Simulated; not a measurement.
# AlBGeH4: results and run times by method

AlBGeH4 has 7 atoms, and is taken here as neutral and with spin multiplicity 1. A run at the CCSD(T)/def2-TZVPP level (177 basis functions) took 48 s, on 2 threads of an Arm Neoverse V1. Every run below took under a minute.

Neighbour distances include: Al–Ge 2.26 Å, B–Ge 2.07 Å, Al–B 2.02 Å, Ge–H 1.55 Å. No bond of normal length joins AlBGeH2 and H2, which come within 3.53 Å. Single points, computed with an electronic-structure code. Settings: def2-TZVPP (177 functions). Each one ran with 2 threads of an Arm Neoverse V1.

| Method | Energy (hartree) | Correlation energy (hartree) | HOMO–LUMO gap (eV) | Wall time | Notes |
| --- | --- | --- | --- | --- | --- |
| PBE-D4 | −2346.08649 | – | – | 2.2 s |  |
| r²SCAN-D4 | −2346.51989 | – | – | 4.7 s |  |
| B3LYP-D4 | −2346.65939 | – | – | 3.4 s |  |
| PBE0-D4 | −2346.15975 | – | 2.65 | 3.2 s |  |
| ωB97M-V | −2346.40769 | – | – | 12 s |  |
| CCSD(T) | −2344.66724 | −0.51556 | – | 48 s | 15 frozen orbitals |

On like hardware and at like settings, r²SCAN-D4 took about 2.1 times as long as PBE-D4, ωB97M-V about 5.4 times and CCSD(T) about 22 times.

The CCSD(T) run was launched with `dft run in.yaml --threads 2 --pin off --events-out ev --progress --plain --max-ram 4352MiB`.

Times are wall-clock times, each measured once on a host shared with other jobs, which makes it rough. The times of the program are those of a development build of December 2026. Unless noted, its times include a search for a lower state from other starts. Results belong to these settings; their convergence is not shown here.
